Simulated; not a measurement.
# C4H4BFS at 3 levels of theory: results, times and hardware

C4H4BFS (SMILES FC1=CB(S)C=C1) has 11 atoms, and is taken here as neutral and with spin multiplicity 1. A run at the CCSD(T)/def2-SVP level (122 basis functions) took 60 s, on 2 threads of an AMD EPYC (Zen 3). Every run below took under five minutes.

Neighbour distances include: B–S 1.79 Å, C–F 1.33 Å, C–C 1.35 to 1.50 Å, B–C 1.56 to 1.59 Å. Single points, run with an electronic-structure code. Each one ran with 2 threads of an AMD EPYC (Zen 3).

| Method | Basis | Energy (hartree) | Correlation energy (hartree) | Wall time | Notes |
| --- | --- | --- | --- | --- | --- |
| MP2 | def2-TZVPP (284 functions) | −676.69696 | −1.13232 | 29 s | 11 frozen orbitals |
| CCSD(T) | def2-SVP (122 functions) | −676.09591 | −0.98855 | 60 s | 11 frozen orbitals |

No cost ratio is given, since the runs differ in settings.

Another geometry was used too. Neighbour distances include: B–S 1.76 Å, C–F 1.34 Å, C–C 1.34 to 1.48 Å, B–C 1.56 to 1.58 Å. Single point, computed with an electronic-structure code. Settings: def2-SVP (122 functions); no search from other starts. r²SCAN-D4 took 6.9 s on 2 threads of an AMD EPYC (Zen 3). Result: energy −677.19642 hartree, HOMO–LUMO gap 2.38 eV.

The CCSD(T)/def2-SVP run was launched with `dft run input.yaml --threads 2 --pin off --max-ram 5220MiB --events-out events.jsonl --progress --plain --runs-dir runs`.

Times are wall-clock times, each measured once on a host shared with other jobs, which makes it rough. The times of the program are those of a development build of December 2026. Unless noted, its times include a search for a lower state from other starts. The results hold for the settings shown, and need not be converged.
